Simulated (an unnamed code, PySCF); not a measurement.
# How long does CCSD(T) take for C7H7NO2?

C7H7NO2 (SMILES Cc1cccc([N+](=O)[O-])c1) has 17 atoms, and is taken here as neutral and with spin multiplicity 1. A run at the CCSD(T)/def2-TZVPP level (408 basis functions) needed 35 s in the unnamed code, on one NVIDIA H100 GPU and 2 threads of an AMD EPYC 7R13 (Zen 3).

Neighbour distances: N–O 1.21 Å, C–N 1.47 Å, C–C 1.38 to 1.50 Å, C–H 1.08 to 1.09 Å. Single points, run with the unnamed code. Each one ran with one NVIDIA H100 GPU and 2 threads of an AMD EPYC 7R13 (Zen 3).

| Method | Basis | Energy (hartree) | Correlation energy (hartree) | HOMO–LUMO gap (eV) | Dipole (D) | Wall time | Notes |
| --- | --- | --- | --- | --- | --- | --- | --- |
| LDA | def2-TZVPP (408 functions) | −472.29136 | – | 3.36 | – | 3.7 s |  |
| BLYP-D4 | def2-TZVPP (408 functions) | −476.15916 | – | 3.43 | – | 3.2 s |  |
| B97M-V | def2-TZVPP (408 functions) | −476.22574 | – | 3.78 | – | 3.6 s |  |
| r²SCAN-D4 | def2-TZVPP (408 functions) | −476.01260 | – | 3.73 | 4.84 | 4.2 s | also forces |
| BHLYP-D4 | def2-TZVPP (408 functions) | −475.98947 | – | 7.17 | – | 3.4 s |  |
| HSE06-D4 | def2-TZVPP (408 functions) | −475.70619 | – | 4.59 | – | 2.7 s |  |
| PBE0-D4 | def2-TZVPP (408 functions) | −475.73138 | – | 5.35 | – | 4.5 s |  |
| B2PLYP | def2-TZVPP (408 functions) | −475.88355 | – | – | – | 4.6 s | 10 frozen orbitals |
| MP2 | def2-QZVPP (780 functions) | −475.32821 | −1.91312 | – | – | 9.0 s | 10 frozen orbitals |
| RPA@PBE | def2-TZVPP (408 functions) | −476.05761 | −2.76538 | – | – | 4.3 s | 10 frozen orbitals |
| CCSD(T) | def2-TZVPP (408 functions) | −475.29334 | −1.89868 | – | – | 35 s | 10 frozen orbitals |

No ratio to LDA/def2-TZVPP is drawn for the higher levels, because of different settings or a GPU on a shared host.

Another geometry was used too. Neighbour distances: N–O 1.21 Å, C–N 1.47 Å, C–C 1.39 to 1.50 Å, C–H 1.09 to 1.10 Å. NMR calculations, run with PySCF 2.14.0 (with in-house routines). Settings: pcSseg-1 (205 functions); density fitting. Each run used 1 thread of an Arm Neoverse V2.

| Method | Mean C shielding (ppm) | Mean H shielding (ppm) | HOMO–LUMO gap (eV) | Notes |
| --- | --- | --- | --- | --- |
| KT3 | 70.9 | 25.92 | 3.57 |  |
| PBE0 | 62.0 | 25.49 | 5.13 | continuum solvent, chloroform |

The CCSD(T)/def2-TZVPP run was launched with `dft run in.yaml --threads 2 --pin off --events-out ev --progress --plain --max-ram 22528MiB --backend cuda --devices 0, --max-vram 18GiB`.

Times are wall-clock times, each measured once on a host shared with other jobs, which makes it rough. Other jobs may have used the GPU too. The times of the unnamed code are those of a development build of December 2026. Unless noted, its times include a search for a lower state from other starts. The results hold for the settings shown, and need not be converged.
